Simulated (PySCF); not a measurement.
# GdH3S3: results and run times by method

GdH3S3 has 7 atoms, and is taken here as neutral and with spin multiplicity 1. A run at the B3LYP level (102 basis functions) took 5.6 s in PySCF, on 2 threads of an Intel Xeon 6975P-C (Granite Rapids), building on an earlier run. Every run below took under ten seconds.

Neighbour distances: Gd–S 2.61 Å, S–H 1.37 Å. Single points with forces, run with PySCF 2.14.0. Settings: Gd lcecp-1-SVP with ECP53, S def2-SVP, H def2-SVP (102 functions); density fitting; 7 f electrons in the core, outside the multiplicity; started from an earlier run. Each run used 2 threads of an Intel Xeon 6975P-C (Granite Rapids).

| Method | Energy (hartree) | HOMO–LUMO gap (eV) | Dipole (D) | Wall time |
| --- | --- | --- | --- | --- |
| revPBE | −1231.88206 | 3.17 | 1.11 | 5.5 s |
| B3LYP | −1232.12929 | 4.35 | 1.16 | 5.6 s |
| CAM-B3LYP | −1232.04758 | 6.92 | 1.21 | 7.1 s |
| ωB97X | −1232.05547 | 8.96 | 1.28 | 7.4 s |

No ratio to revPBE is drawn for B3LYP, CAM-B3LYP or ωB97X, because of a start from an earlier run.

The B3LYP run was launched with `OMP_NUM_THREADS=2 python run.py`.

Times are wall-clock times, each measured once on a shared host, where other jobs can slow it. Results belong to these settings; their convergence is not shown here.
